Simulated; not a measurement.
# Timings for Ge12N: PBE, RPA@PBE and more

Ge12N has 13 atoms, and is taken here as neutral and with spin multiplicity 2. A run at the RPA@PBE/def2-SVP level (398 basis functions) finished in 18 s, on one NVIDIA H100 GPU and 2 threads of an AMD EPYC 7R13 (Zen 3), building on an earlier run.

Neighbour distances: Ge–Ge 2.49 to 2.96 Å, Ge–N 1.87 to 1.91 Å. Single points, run with an electronic-structure code. Settings: unrestricted; no search from other starts.

| Method | Basis | Energy (hartree) | Correlation energy (hartree) | Wall time | Hardware | Notes |
| --- | --- | --- | --- | --- | --- | --- |
| PBE-D4 | def2-SVP (398 functions) | −24972.22416 | – | 12 s | 1 × NVIDIA H100 + 2 threads, AMD EPYC 7R13 (Zen 3) | started from an earlier run |
| r²SCAN-D4 | def2-TZVP (607 functions) | −24979.00848 | – | 16 s | 1 × NVIDIA H100 + 2 threads, AMD EPYC 7R13 (Zen 3) | density fitting; started from an earlier run |
| HF | STO-3G (221 functions) | −24674.69137 | – | 1.9 min | 2 threads, AMD EPYC 7R13 (Zen 3) |  |
| PBE0-D4 | def2-SVP (398 functions) | −24972.78357 | – | 16 s | 1 × NVIDIA H100 + 2 threads, AMD EPYC 7R13 (Zen 3) | started from an earlier run |
| MP2 | def2-SVP (398 functions) | −24958.68539 | −3.00225 | 22 s | 1 × NVIDIA H100 + 2 threads, AMD EPYC 7R13 (Zen 3) | 109 frozen orbitals; started from an earlier run |
| RPA@PBE | def2-SVP (398 functions) | −24959.46241 | −4.01097 | 18 s | 1 × NVIDIA H100 + 2 threads, AMD EPYC 7R13 (Zen 3) | 109 frozen orbitals; started from an earlier run |

No ratio to PBE-D4/def2-SVP is drawn for the higher levels, because of different settings or a start from an earlier run. ⟨S²⟩ of the unrestricted determinant reaches 1.17, against 0.75 for a pure spin state.

The RPA@PBE/def2-SVP run was launched with `dft run in.yaml --threads 2 --pin off --events-out ev --progress --plain --max-ram 32768MiB --backend cuda --devices 0, --max-vram 18GiB`.

Each time is the wall time of a single run on a shared host, where other jobs can slow it. Other jobs may have used the GPU too. The times of the program are those of a development build of December 2026. The results hold for the settings shown, and need not be converged.
